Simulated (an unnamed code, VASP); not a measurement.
What PBE and HSE06 cost for BaCa3F8

The system is a crystal of composition BaCa3F8. A run at the HSE06 level (12 atoms, 2×2×4 k mesh) needed 48 s in the unnamed code, on one NVIDIA H100 GPU and 2 threads of an AMD EPYC 7R13 (Zen 3).

Cell: 12 atoms, space group Cmmm, edges of 6.942, 6.942 and 3.961 Å, angles of 90°, 90° and 110.1°, 14.94 Å³ per atom. Single points with forces, stress and bands on a path, computed with the unnamed code. Settings: no spin polarisation. Each one ran with one NVIDIA H100 GPU and 2 threads of an AMD EPYC 7R13 (Zen 3).

Method  Basis        k mesh  Gap (eV)  Pressure (GPa)  Largest force (eV/Å)  Wall time
PBE     PAW, 420 eV  4×4×6   6.62      2.7             0.074                 5.5 s
r²SCAN  PAW, 500 eV  4×4×6   7.19      0.0             0.001                 5.8 s
HSE06   PAW, 420 eV  2×2×4   8.63      1.0             0.081                 48 s
PBE0    PAW, 420 eV  2×2×4   9.40      0.9             0.077                 84 s

No ratio to PBE is drawn for r²SCAN, HSE06 or PBE0, since the runs differ in settings.

Starting cell: 12 atoms, space group Cmmm, edges of 7.016, 7.016 and 4.017 Å, angles of 90°, 90° and 110°, 15.49 Å³ per atom. Relaxations of cell and atoms, computed with the unnamed code. Settings: a 4×4×6 k mesh; no spin polarisation. Hardware for each run: one NVIDIA H100 GPU and 2 threads of an AMD EPYC 7R13 (Zen 3).

Method  Basis        Relaxed volume (Å³/atom)  Gap (eV)  Wall time  Notes
PBEsol  PAW, 420 eV  14.74                     6.59      19 s       also fields on a grid
r²SCAN  PAW, 500 eV  14.94                     7.19      21 s

No ratio is drawn from the two times, since the runs differ in settings.

Cell: 12 atoms, space group Cmmm, edges of 6.942, 6.942 and 3.961 Å, angles of 90°, 90° and 110.1°, 14.94 Å³ per atom. Single points with forces and stress, run with VASP 6.6.1. Settings: plane waves to 520 eV with PAW (Ba_sv, Ca_sv, F); no spin polarisation.

Method  k mesh  Gap (eV)  Pressure (GPa)  Largest force (eV/Å)  Hardware                                                 Notes
PBE     4×4×6   6.57      3.4             0.023                 1 MPI rank, Intel Xeon 6975P-C (Granite Rapids)
r²SCAN  4×4×6   7.14      0.8             0.059                 1 MPI rank, Intel Xeon Platinum 8481C (Sapphire Rapids)
PBE0    2×2×4   9.36      1.5             0.009                 4 MPI ranks, Intel Xeon 6975P-C (Granite Rapids)         PRECFOCK = Fast

The gap is 0.57 eV wider with r²SCAN than with PBE.

Each step of the PBE0 (VASP) run was launched with:
    mpirun -np 4 vasp_std > vasp.out

Each time is the wall time of a single run on a shared host, where other jobs can slow it. Other jobs may have used the GPU too. The times of the unnamed code are those of a development build of December 2026. Gaps are read on the k mesh, which can miss the band edges. The results hold for the settings shown, and need not be converged.
